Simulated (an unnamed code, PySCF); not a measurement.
# The cost of calculations on C2H4FN

C2H4FN (SMILES C=NCF) has 8 atoms, and is taken here as neutral and with spin multiplicity 1. A run at the CCSD(T)/def2-TZVPP level (180 basis functions) took 43 s in the unnamed code, on 2 threads of an Arm Neoverse V2.

Neighbour distances: C–F 1.39 Å, C–N 1.26 to 1.41 Å, C–H 1.09 Å. Single points, run with the unnamed code. Each run used 2 threads of an Arm Neoverse V2.

| Method | Basis | Energy (hartree) | Correlation energy (hartree) | HOMO–LUMO gap (eV) | Dipole (D) | Wall time | Notes |
| --- | --- | --- | --- | --- | --- | --- | --- |
| BLYP-D4 | def2-TZVPP (180 functions) | −233.23145 | – | 4.77 | – | 1.4 s |  |
| revPBE-D4 | def2-TZVPP (180 functions) | −233.22187 | – | 4.78 | – | 1.3 s |  |
| B97M-V | def2-TZVPP (180 functions) | −233.23196 | – | 5.56 | – | 6.0 s |  |
| r²SCAN-D4 | def2-TZVPP (180 functions) | −233.15785 | – | 5.29 | 0.31 | 3.1 s | also forces |
| CAM-B3LYP-D4 | def2-TZVPP (180 functions) | −233.19258 | – | 10.04 | – | 2.0 s |  |
| HSE06-D4 | def2-TZVPP (180 functions) | −233.01419 | – | 6.60 | – | 1.9 s |  |
| PBE0-D4 | def2-TZVPP (180 functions) | −233.02576 | – | 7.40 | – | 1.8 s |  |
| PBE-QIDH | def2-TZVPP (180 functions) | −232.98817 | – | – | – | 3.1 s | 4 frozen orbitals |
| MP2 | def2-QZVPP (348 functions) | −232.86653 | −0.83780 | – | – | 11 s | 4 frozen orbitals |
| RPA@PBE | def2-TZVPP (180 functions) | −233.20506 | −1.23283 | – | – | 3.6 s | 4 frozen orbitals |
| CCSD(T) | def2-TZVPP (180 functions) | −232.85100 | −0.83272 | – | – | 43 s | 4 frozen orbitals |

On like hardware and at like settings, PBE-QIDH/def2-TZVPP took about 2.2 times as long as BLYP-D4/def2-TZVPP, RPA@PBE/def2-TZVPP about 2.6 times and CCSD(T)/def2-TZVPP about 30 times. No ratio to BLYP-D4/def2-TZVPP is drawn for r²SCAN-D4/def2-TZVPP or MP2/def2-QZVPP, since the runs differ in settings.

Another geometry was used too. Neighbour distances: C–F 1.43 Å, C–N 1.26 to 1.43 Å, C–H 1.08 Å. Single point, computed with PySCF 2.14.0. Settings: pcseg-0 (44 functions); density fitting with def2-universal-jkfit. G₀W₀@QTP17 result: HOMO–LUMO gap 13.08 eV.

The GW gap is that between quasiparticle levels.

The CCSD(T)/def2-TZVPP run was launched with `dft run in.yaml --threads 2 --pin off --events-out ev --progress --plain --max-ram 4352MiB`.

Each time is the wall time of a single run on a host shared with other jobs, which makes it rough. The unnamed code was a development build of December 2026, and later builds may differ in speed. Unless noted, its times include a search for a lower state from other starts. Results belong to these settings; their convergence is not shown here.
